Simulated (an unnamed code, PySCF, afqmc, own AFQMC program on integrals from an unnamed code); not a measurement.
# How long does AFQMC/CISD take for CH3AlBr?

CH3AlBr has 6 atoms, and is taken here as neutral and with spin multiplicity 2. A run at the AFQMC/CISD/def2-TZVP level (134 basis functions) needed 4.0 min in afqmc, on one NVIDIA H100 GPU and 2 threads of an AMD EPYC 7R13 (Zen 3), building on an earlier run.

Neighbour distances: Al–Br 2.29 Å, Al–C 1.97 Å, C–H 1.10 Å. Single points, computed with the unnamed code. Settings: unrestricted.

| Method | Basis | Energy (hartree) | Correlation energy (hartree) | Notes |
| --- | --- | --- | --- | --- |
| PBE | def2-TZVP (134 functions) | −2855.97097 | – |  |
| r²SCAN | def2-TZVP (134 functions) | −2856.48738 | – |  |
| B3LYP | def2-TZVP (134 functions) | −2856.60667 | – |  |
| PBE0 | def2-TZVP (134 functions) | −2856.09134 | – |  |
| ωB97M-V | def2-TZVP (134 functions) | −2856.36266 | – |  |
| B2PLYP | def2-TZVP (134 functions) | −2855.97494 | – | 20 frozen orbitals |
| CCSD(T) | def2-TZVPP (163 functions) | −2854.46655 | −0.44475 | 20 frozen orbitals |
| CCSD(T) | def2-QZVPP (306 functions) | −2854.55734 | −0.47746 | 20 frozen orbitals |

No ratio to PBE/def2-TZVP is drawn for the higher levels, because of different hardware or settings or searches for a lower state.

The geometry is the same as above. Single point, computed with afqmc (an in-house AFQMC program). Settings: def2-TZVP (134 functions); unrestricted; 17 correlated electrons; integrals made beforehand. AFQMC/CISD (phaseless, with the CISD trial state; statistical error 0.23 millihartree; time includes a release of the constraint) took 4.0 min on one NVIDIA H100 GPU and 2 threads of an AMD EPYC 7R13 (Zen 3). Result: energy −2854.45874 hartree.

Neighbour distances at the start: Al–Br 2.32 Å, Al–C 1.96 Å, C–H 1.10 to 1.17 Å. Geometry optimisation, run with the unnamed code. Settings: def2-SVP (79 functions); unrestricted; PBE0. Result: energy −2855.65011 hartree, dipole 2.05 D.

Another geometry was used too. Neighbour distances: Al–Br 2.29 Å, Al–C 1.96 Å, C–H 1.09 Å. The geometry need not be a minimum. Single points, run with PySCF 2.14.0. Settings: unrestricted. Each run used 1 thread of an Arm Neoverse V2.

| Method | Basis | Energy (hartree) | Correlation energy (hartree) | Dipole (D) | Notes |
| --- | --- | --- | --- | --- | --- |
| APF | ANO-RCC-MB (35 functions) | −2888.74662 | – | 2.61 | sfX2C |
| MP2 | pc-1 (74 functions) | −2854.18822 | −0.32811 | – |  |

The AFQMC/CISD/def2-TZVP run was launched with `afqmc ham --method phaseless --trial cisd --walkers 1000 --populations 20 --least-time 60 --time-step 0.005 --steps-per-block 50 --equilibration-blocks 28 --max-blocks 4000 --target-error 0.00024 --factor-cut 1e-05 --start spin_pure --seed 3258 --release-times 0.24,0.51,0.99,1.5 --release-step 0.03 --release-every 4 --taylor-order 6`.

Times are wall-clock times, each measured once on a host shared with other jobs, which makes it rough. Other jobs may have used the GPU too. Results belong to these settings; their convergence is not shown here.
